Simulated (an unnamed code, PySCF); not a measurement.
# C3H12GeN2 at 4 levels of theory: results, times and hardware

C3H12GeN2 (SMILES C[N](C)[GeH]([CH3])[NH2]) has 18 atoms, and is taken here as neutral and with spin multiplicity 1. A run at the CCSD(T)/def2-SVP level (162 basis functions) finished in 56 s in the unnamed code, on 4 threads of an Arm Neoverse V1.

Neighbour distances include: Ge–N 1.84 Å, Ge–C 1.95 Å, C–N 1.44 to 1.45 Å, Ge–H 1.55 Å. Single points, computed with the unnamed code. Hardware for each run: 4 threads of an Arm Neoverse V1.
- MP2 (def2-TZVPP, 371 functions; 14 frozen orbitals): 11 s; energy −2306.19033 hartree, correlation energy −1.22754 hartree
- CCSD(T) (def2-SVP, 162 functions; 14 frozen orbitals): 56 s; energy −2305.54462 hartree, correlation energy −1.10893 hartree

No cost ratio is given, since the runs differ in settings.

Another geometry was used too. Neighbour distances include: Ge–N 1.82 to 1.84 Å, Ge–C 1.99 Å, C–N 1.45 Å, Ge–H 1.53 Å. TDDFT calculation with polarisability, run with PySCF 2.14.0 (with in-house routines). Settings: def2-SVPD (234 functions); density fitting; PBE0 (3 singlets). Result: lowest singlet excitation 5.61 eV, HOMO–LUMO gap 6.60 eV.

Neighbour distances include: Ge–N 1.82 to 1.84 Å, Ge–C 1.99 Å, C–N 1.45 Å, Ge–H 1.53 Å. Single point, run with the unnamed code. Settings: def2-SVP (162 functions); no search from other starts. r²SCAN-D4 took 2.3 s on 4 threads of an Arm Neoverse V1. Result: energy −2307.48398 hartree.

The CCSD(T)/def2-SVP run was launched with `dft run input.yaml --threads 4 --pin off --max-ram 7830MiB --events-out events.jsonl --progress --plain --runs-dir runs`.

Times are wall-clock times, each measured once on a host shared with other jobs, which makes it rough. The times of the unnamed code are those of a development build of December 2026. Unless noted, its times include a search for a lower state from other starts. Results belong to these settings; their convergence is not shown here.
